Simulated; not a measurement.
Timings for CaBrCl: PBE, r²SCAN and more

The system is a sheet of composition CaBrCl. A run at the r²SCAN level (3 atoms, 6×6×1 k mesh) needed 79 s, on 1 thread of an Arm Neoverse V2.

Cell: 3 atoms, edges of 4.205, 4.205 and 29.267 Å, angles of 90°, 90° and 120°. Single points with forces, stress, bands on a path, DOS, Bader charges and populations, run with an electronic-structure code. Settings: a 6×6×1 k mesh; no spin polarisation. Each run used 1 thread of an Arm Neoverse V2.

Method  Basis        Gap (eV)  Largest force (eV/Å)  Wall time  Notes
PBE     PAW, 420 eV  5.21      0.001                 41 s
PBEsol  PAW, 420 eV  5.14      0.203                 42 s       also fields on a grid
r²SCAN  PAW, 500 eV  5.77      0.092                 79 s       also fields on a grid

No ratio to PBE is drawn for r²SCAN, since the runs differ in settings.

The r²SCAN run was launched with:
    dft run input.yaml --threads 1 --pin off --max-ram 2048MiB --backend cpu --events-out ev --progress --plain --runs-dir out

Each time is the wall time of a single run on a host shared with other jobs, which makes it rough. The program was a development build of December 2026, and later builds may differ in speed. Gaps are read on the k mesh, which can miss the band edges. The results hold for the settings shown, and need not be converged.
